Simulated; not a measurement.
SnSi2NH3 at 2 levels of theory: results, times and hardware

SnSi2NH3 (SMILES [NH+]1=[Si-][SnH]=[SiH]1) has 7 atoms, and is taken here as neutral and with spin multiplicity 1. A run at the r²SCAN-D4/def2-SVP level (91 basis functions) needed 1.7 s, on 1 thread of an Intel Xeon 6975P-C (Granite Rapids). Every run below took under ten seconds.

Neighbour distances include: Sn–Si 2.60 to 2.69 Å, Si–N 1.69 to 1.80 Å, Sn–H 1.86 Å, Si–H 1.48 Å. Single points, computed with an electronic-structure code. Each run used 1 thread of an Intel Xeon 6975P-C (Granite Rapids).

Method     Basis                    Energy (hartree)  HOMO–LUMO gap (eV)  Wall time  Notes
r²SCAN-D4  def2-SVP (91 functions)  −849.56151        0.68                1.7 s      no search from other starts; core potential
HF         STO-3G (53 functions)    −6589.90082       –                   0.74 s

No cost ratio is given, since the runs differ in settings.

The r²SCAN-D4/def2-SVP run was launched with:
    dft run input.yaml --threads 1 --pin off --max-ram 2610MiB --events-out events.jsonl --progress --plain --runs-dir runs

Times are wall-clock times, each measured once on a shared host, where other jobs can slow it. The program was a development build of December 2026, and later builds may differ in speed. Unless noted, its times include a search for a lower state from other starts. Results belong to these settings; their convergence is not shown here.
